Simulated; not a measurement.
What HF and r²SCAN cost for C3H9NO2Si

C3H9NO2Si (SMILES CN[SiH]1OCCO1) has 16 atoms, and is taken here as neutral and with spin multiplicity 1. A run at the r²SCAN-D4/def2-SVP level (147 basis functions) needed 2.4 s, on 4 threads of an Arm Neoverse V1. Every run below took under ten seconds.

Neighbour distances include: Si–O 1.64 Å, Si–N 1.71 Å, C–O 1.39 to 1.40 Å, C–N 1.44 Å. Single points, run with an electronic-structure code. Hardware for each run: 4 threads of an Arm Neoverse V1.

Method     Basis                     Energy (hartree)  Wall time  Notes
r²SCAN-D4  def2-SVP (147 functions)  −613.96218        2.4 s      no search from other starts
HF         STO-3G (48 functions)     −604.56451        0.22 s

No ratio is drawn from the two times, since the runs differ in settings.

The r²SCAN-D4/def2-SVP run was launched with:
    dft run input.yaml --threads 4 --pin off --max-ram 7830MiB --events-out events.jsonl --progress --plain --runs-dir runs

Each time is the wall time of a single run on a shared host, where other jobs can slow it. The times of the program are those of a development build of December 2026. Unless noted, its times include a search for a lower state from other starts. Results belong to these settings; their convergence is not shown here.
